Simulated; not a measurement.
# What PBE and CCSDT(Q) cost for WO2

WO2 has 3 atoms, and is taken here with a charge of +1 and with spin multiplicity 4, which need not be its ground state. A run at the CCSDT(Q)/def2-SVP level (60 basis functions) took 24 s, on one NVIDIA H100 GPU and 2 threads of an AMD EPYC 7R13 (Zen 3). Every run below took under a minute.

Neighbour distances: W–O 1.70 Å. Single points, computed with an electronic-structure code. Settings: def2-SVP (60 functions); unrestricted; core potential.

| Method | Energy (hartree) | Correlation energy (hartree) | Wall time | Hardware | Notes |
| --- | --- | --- | --- | --- | --- |
| PBE | −216.92179 | – | 9.5 s | 1 thread, AMD EPYC 7R13 (Zen 3) |  |
| r²SCAN | −216.98495 | – | 18 s | 1 thread, AMD EPYC 7R13 (Zen 3) |  |
| HF | −215.61356 | – | 2.8 s | 1 thread, AMD EPYC 7R13 (Zen 3) |  |
| B3LYP | −217.03022 | – | 2.8 s | 1 thread, AMD EPYC 7R13 (Zen 3) |  |
| HSE06 | −216.83099 | – | 3.1 s | 1 thread, AMD EPYC 7R13 (Zen 3) |  |
| ωB97M-V | −216.86235 | – | 12 s | 1 thread, AMD EPYC 7R13 (Zen 3) |  |
| B2PLYP | −216.68845 | – | 7.0 s | 1 thread, AMD EPYC 7R13 (Zen 3) | 6 frozen orbitals |
| RPA@PBE | −216.31412 | −0.78648 | 15 s | 1 thread, AMD EPYC 7R13 (Zen 3) | 6 frozen orbitals |
| CCSD(T) | −216.13037 | −0.51680 | 16 s | 1 thread, AMD EPYC 7R13 (Zen 3) | 6 frozen orbitals |
| CCSDT(Q) | −216.13726 | −0.52369 | 24 s | 1 × NVIDIA H100 + 2 threads, AMD EPYC 7R13 (Zen 3) | 6 frozen orbitals |

No ratio to PBE is drawn for the higher levels, because of different hardware or searches for a lower state. ⟨S²⟩ of the unrestricted determinant reaches 4.06, against 3.75 for a pure spin state. CCSDT(Q) lies 6.89 millihartree below CCSD(T). The T1 diagnostic reaches 0.068, so coupled cluster is less dependable here than usual.

The CCSDT(Q) run was launched with `dft run in.yaml --threads 2 --pin off --events-out ev --progress --plain --max-ram 24576MiB --backend cuda --devices 0, --max-vram 18GiB`.

Each time is the wall time of a single run on a host shared with other jobs, which makes it rough. Other jobs may have used the GPU too. The times of the program are those of a development build of December 2026. Unless noted, its times include a search for a lower state from other starts. The results hold for the settings shown, and need not be converged.
